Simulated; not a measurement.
# Timings for C30H34S4Si2: PBE, PBE0 and more

C30H34S4Si2 (SMILES Cc1cc(-c2sc(-c3sc(-c4sc(C#C[Si](C)(C)C)cc4C)cc3C)cc2C)sc1C#C[Si](C)(C)C) has 70 atoms, and is taken here as neutral and with spin multiplicity 1. A run at the PBE0-D4/def2-SVP level (698 basis functions) took 12 s, on one NVIDIA H100 GPU and 2 threads of an AMD EPYC 7R13 (Zen 3), building on an earlier run. Every run below took under a minute.

Neighbour distances: C–S 1.74 to 1.75 Å, Si–C 1.84 to 1.88 Å, C–C 1.23 to 1.50 Å, C–H 1.09 to 1.10 Å. Single points, run with an electronic-structure code. Settings: def2-SVP (698 functions); no search from other starts; density fitting; started from an earlier run. Each one ran with one NVIDIA H100 GPU and 2 threads of an AMD EPYC 7R13 (Zen 3).

| Method | Energy (hartree) | HOMO–LUMO gap (eV) | Dipole (D) | Wall time | Notes |
| --- | --- | --- | --- | --- | --- |
| PBE-D4 | −3331.50560 | 1.82 | – | 4.9 s |  |
| r²SCAN-D4 | −3333.09898 | 1.95 | 3.29 | 13 s | also forces |
| PBE0-D4 | −3331.81654 | 3.13 | 3.14 | 12 s | also forces |

No ratio to PBE-D4 is drawn for r²SCAN-D4 or PBE0-D4, since the runs differ in settings.

The PBE0-D4 run was launched with `dft run in.yaml --threads 2 --pin off --events-out ev --progress --plain --max-ram 32768MiB --backend cuda --devices 0, --max-vram 18GiB`.

Times are wall-clock times, each measured once on a host shared with other jobs, which makes it rough. Other jobs may have used the GPU too. The times of the program are those of a development build of December 2026. Results belong to these settings; their convergence is not shown here.
